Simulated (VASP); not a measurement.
# What PBE and r²SCAN cost for YbRh

The system is a crystal of composition YbRh. A relaxation of cell and atoms at the r²SCAN level (2 atoms, 6×6×6 k mesh) took 44 min in VASP, with 1 MPI rank on an AMD EPYC (Zen 3).

Starting cell: 2 atoms, space group Pm-3m, edges of 3.321 Å, angles of 90°, 18.31 Å³ per atom. Relaxations of cell and atoms, computed with VASP 6.6.1. Settings: no spin polarisation.

| Method | Basis | k mesh | Relaxed volume (Å³/atom) | Gap (eV) | Wall time | Hardware |
| --- | --- | --- | --- | --- | --- | --- |
| LDA | PAW (Rh_pv, Yb), 600 eV | 8×8×8 | 18.02 | none | 9.3 min | 1 MPI rank, Intel Xeon Platinum 8259CL (Cascade Lake) |
| PBE | PAW (Rh_pv, Yb), 600 eV | 6×6×6 | 19.61 | none | 7.1 min | 1 MPI rank, AMD EPYC 9R45 (Zen 5) |
| r²SCAN | PAW (Rh_pv, Yb), 800 eV | 6×6×6 | 19.09 | none | 44 min | 1 MPI rank, AMD EPYC (Zen 3) |

No ratio to PBE is drawn for r²SCAN, since the runs differ in hardware and settings. The time of r²SCAN includes a first relaxation with PBE, which took 24 min.

Each step of the r²SCAN run was launched with `mpirun -np 1 vasp_std > vasp.out`.

Times are wall-clock times, each measured once on a host shared with other jobs, which makes it rough. Results belong to these settings; their convergence is not shown here.
